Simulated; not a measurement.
# C4H8SSi at 3 levels of theory: results, times and hardware

C4H8SSi (SMILES C=CC=C([SiH3])S) has 14 atoms, and is taken here as neutral and with spin multiplicity 1. A run at the CCSD(T)/def2-SVP level (132 basis functions) needed 52 s, on 2 threads of an AMD EPYC (Zen 3). Every run below took under a minute.

Neighbour distances include: C–S 1.78 Å, Si–C 1.88 Å, C–C 1.35 to 1.45 Å, S–H 1.36 Å. Single points, run with an electronic-structure code. Each one ran with 2 threads of an AMD EPYC (Zen 3).

| Method | Basis | Energy (hartree) | Correlation energy (hartree) | Wall time | Notes |
| --- | --- | --- | --- | --- | --- |
| MP2 | def2-TZVPP (320 functions) | −843.57714 | −0.95152 | 37 s | 14 frozen orbitals |
| CCSD(T) | def2-SVP (132 functions) | −843.08566 | −0.87193 | 52 s | 14 frozen orbitals |

No cost ratio is given, since the runs differ in settings.

Another geometry was used too. Neighbour distances include: C–S 1.76 Å, Si–C 1.90 Å, C–C 1.33 to 1.44 Å, S–H 1.34 Å. Single point, computed with an electronic-structure code. Settings: def2-SVP (132 functions); no search from other starts. r²SCAN-D4 took 5.7 s on 2 threads of an AMD EPYC (Zen 3). Result: energy −844.39342 hartree, HOMO–LUMO gap 3.40 eV.

The CCSD(T)/def2-SVP run was launched with `dft run input.yaml --threads 2 --pin off --max-ram 5220MiB --events-out events.jsonl --progress --plain --runs-dir runs`.

Each time is the wall time of a single run on a shared host, where other jobs can slow it. The times of the program are those of a development build of December 2026. Unless noted, its times include a search for a lower state from other starts. The results hold for the settings shown, and need not be converged.
